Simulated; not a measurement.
# The cost of calculations on BGeNH8O

BGeNH8O (SMILES [NH3+][BH2-][O][GeH3]) has 12 atoms, and is taken here as neutral and with spin multiplicity 3, which need not be its ground state. A run at the PBE0/def2-TZVPD level (240 basis functions) needed 30 s, on 2 threads of an Arm Neoverse V1.

Neighbour distances include: Ge–O 1.77 Å, B–O 1.44 Å, B–N 1.66 Å, Ge–H 1.54 to 1.55 Å. Single point, run with an electronic-structure code. Settings: def2-TZVPD (240 functions); unrestricted. PBE0 took 30 s on 2 threads of an Arm Neoverse V1. Result: energy −2236.12000 hartree.

Another geometry was used too. Neighbour distances include: Ge–O 1.69 Å, B–O 1.45 Å, B–N 1.68 Å, Ge–H 1.50 to 1.51 Å. Single point, run with an electronic-structure code. Settings: def2-SVP (114 functions); unrestricted; no search from other starts. r²SCAN-D4 took 4.8 s on 2 threads of an Arm Neoverse V1. Result: energy −2235.98869 hartree.

The PBE0/def2-TZVPD run was launched with `dft run input.yaml --threads 2 --pin off --max-ram 4350MiB --events-out events.jsonl --progress --plain --runs-dir runs`.

Times are wall-clock times, each measured once on a shared host, where other jobs can slow it. The program was a development build of December 2026, and later builds may differ in speed. Unless noted, its times include a search for a lower state from other starts. Results belong to these settings; their convergence is not shown here.
